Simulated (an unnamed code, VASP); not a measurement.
# The cost of calculations on KPb2Sb3

The system is a crystal of composition KPb2Sb3. A relaxation of cell and atoms at the r²SCAN+rVV10 level (6 atoms, 6×6×6 k mesh) needed 5.2 min in the unnamed code, on 2 threads of an Arm Neoverse V2.

Starting cell: 6 atoms, space group Imm2, edges of 6.741 Å, angles of 125.2°, 123.1° and 83°, 33.56 Å³ per atom. Relaxation of cell and atoms, run with the unnamed code. Further output: fields on a grid. Settings: plane waves to 500 eV with PAW; a 6×6×6 k mesh; no spin polarisation. r²SCAN+rVV10 took 5.2 min on 2 threads of an Arm Neoverse V2. Result: relaxed volume 34.45 Å³/atom, no gap.

The cell is the same as at the start above. Single point with forces and stress, computed with VASP 6.6.1. Settings: plane waves to 500 eV with PAW (K_sv, Pb_d, Sb); a 4×4×4 k mesh; no spin polarisation; PBEsol. Result: no gap, pressure 0.0 GPa, largest force 0.037 eV/Å.

The r²SCAN+rVV10 run was launched with `dft run input.yaml --threads 2 --pin off --max-ram 2211MiB --backend cpu --events-out ev --progress --plain --runs-dir out`.

Times are wall-clock times, each measured once on a shared host, where other jobs can slow it. The times of the unnamed code are those of a development build of December 2026. Results belong to these settings; their convergence is not shown here.
